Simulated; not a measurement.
# Timings for Y2Sc: PBE and r²SCAN

The system is a crystal of composition Y2Sc. A run at the r²SCAN level (3 atoms, 12×12×12 k mesh) finished in 45 s, on 1 thread of an Arm Neoverse V2.

Starting cell: 3 atoms, space group R-3m, edges of 8.504 Å, angles of 23.3°, 28.22 Å³ per atom. Relaxation of cell and atoms, run with an electronic-structure code. Settings: plane waves to 420 eV with PAW; a 7×7×7 k mesh; no spin polarisation. PBE took 15 s on 1 thread of an Arm Neoverse V2. Result: relaxed volume 30.09 Å³/atom, no gap.

Another cell: 3 atoms, space group R-3m, edges of 8.550 Å, angles of 23.9°, 29.98 Å³ per atom. Single point with forces and stress, run with an electronic-structure code. Settings: plane waves to 500 eV with PAW; a 12×12×12 k mesh; no spin polarisation. r²SCAN took 45 s on 1 thread of an Arm Neoverse V2. Result: no gap, pressure 0.8 GPa, largest force 0.011 eV/Å.

The r²SCAN run was launched with `dft run input.yaml --threads 1 --pin off --max-ram 2560MiB --backend cpu --events-out ev --progress --plain --runs-dir out`.

Times are wall-clock times, each measured once on a shared host, where other jobs can slow it. The times of the program are those of a development build of December 2026. Results belong to these settings; their convergence is not shown here.
